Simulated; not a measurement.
# CH6NOSb: results and run times by method

CH6NOSb (SMILES N[CH2][SbH][OH]) has 10 atoms, and is taken here as neutral and with spin multiplicity 1. A run at the r²SCAN-D4/def2-SVP level (98 basis functions) finished in 1.3 s, on 2 threads of an Intel Xeon 6975P-C (Granite Rapids). Every run below took under ten seconds.

Neighbour distances include: Sb–O 1.99 Å, C–Sb 2.17 Å, C–N 1.45 Å, Sb–H 1.73 Å. Single points, computed with an electronic-structure code. Hardware for each run: 2 threads of an Intel Xeon 6975P-C (Granite Rapids).

| Method | Basis | Energy (hartree) | HOMO–LUMO gap (eV) | Wall time | Notes |
| --- | --- | --- | --- | --- | --- |
| r²SCAN-D4 | def2-SVP (98 functions) | −411.78160 | 4.12 | 1.3 s | no search from other starts; core potential |
| HF | STO-3G (48 functions) | −6419.80547 | – | 0.42 s |  |

No cost ratio is given, since the runs differ in settings.

The r²SCAN-D4/def2-SVP run was launched with `dft run input.yaml --threads 2 --pin off --max-ram 4350MiB --events-out events.jsonl --progress --plain --runs-dir runs`.

Each time is the wall time of a single run on a host shared with other jobs, which makes it rough. The times of the program are those of a development build of December 2026. Unless noted, its times include a search for a lower state from other starts. The results hold for the settings shown, and need not be converged.
